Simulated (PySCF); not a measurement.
# C6H10O3 at 2 levels of theory: results, times and hardware

C6H10O3 (SMILES COC1CCC(=O)OC1) has 19 atoms, and is taken here as neutral and with spin multiplicity 1. An NMR calculation at the PBE0/pcSseg-1 level (203 basis functions) needed 85 s in PySCF, on 1 thread of an Intel Xeon at 2.5 GHz. Every run below took under five minutes.

Neighbour distances: C–O 1.20 to 1.42 Å, C–C 1.51 to 1.52 Å, C–H 1.10 to 1.11 Å. TDDFT calculation with polarisability, computed with PySCF 2.14.0 (with in-house routines). Settings: def2-SVPD (269 functions); density fitting; continuum solvent, cyclohexane. CAM-B3LYP (6 singlets) took 2.7 min on 1 thread of an Intel Xeon at 2.5 GHz. Result: lowest singlet excitation 5.76 eV, HOMO–LUMO gap 10.15 eV.

The geometry is the same as above. NMR calculation, computed with PySCF 2.14.0 (with in-house routines). Settings: pcSseg-1 (203 functions); density fitting; continuum solvent, tetrahydrofuran. PBE0 took 85 s on 1 thread of an Intel Xeon at 2.5 GHz. Result: mean C shielding 112.1 ppm, mean H shielding 28.20 ppm, HOMO–LUMO gap 7.67 eV.

Each time is the wall time of a single run on a host shared with other jobs, which makes it rough. The results hold for the settings shown, and need not be converged.
